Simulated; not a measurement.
# C4H5BFN: results and run times by method

C4H5BFN (SMILES NC1=CC=C(F)B1) has 12 atoms, and is taken here as neutral and with spin multiplicity 1. A run at the r²SCAN-D4/def2-SVP level (123 basis functions) took 1.3 s, on 2 threads of an Intel Xeon 6975P-C (Granite Rapids).

Neighbour distances include: C–F 1.36 Å, C–N 1.36 Å, C–C 1.35 to 1.45 Å, B–C 1.52 to 1.62 Å. Single points, computed with an electronic-structure code. Each run used 2 threads of an Intel Xeon 6975P-C (Granite Rapids).
- r²SCAN-D4 (def2-SVP, 123 functions; no search from other starts): 1.3 s; energy −334.37521 hartree, HOMO–LUMO gap 0.77 eV
- HF (STO-3G, 40 functions): 0.16 s; energy −328.58635 hartree

No ratio is drawn from the two times, since the runs differ in settings.

The r²SCAN-D4/def2-SVP run was launched with `dft run input.yaml --threads 2 --pin off --max-ram 5220MiB --events-out events.jsonl --progress --plain --runs-dir runs`.

Each time is the wall time of a single run on a shared host, where other jobs can slow it. The times of the program are those of a development build of December 2026. Unless noted, its times include a search for a lower state from other starts. Results belong to these settings; their convergence is not shown here.
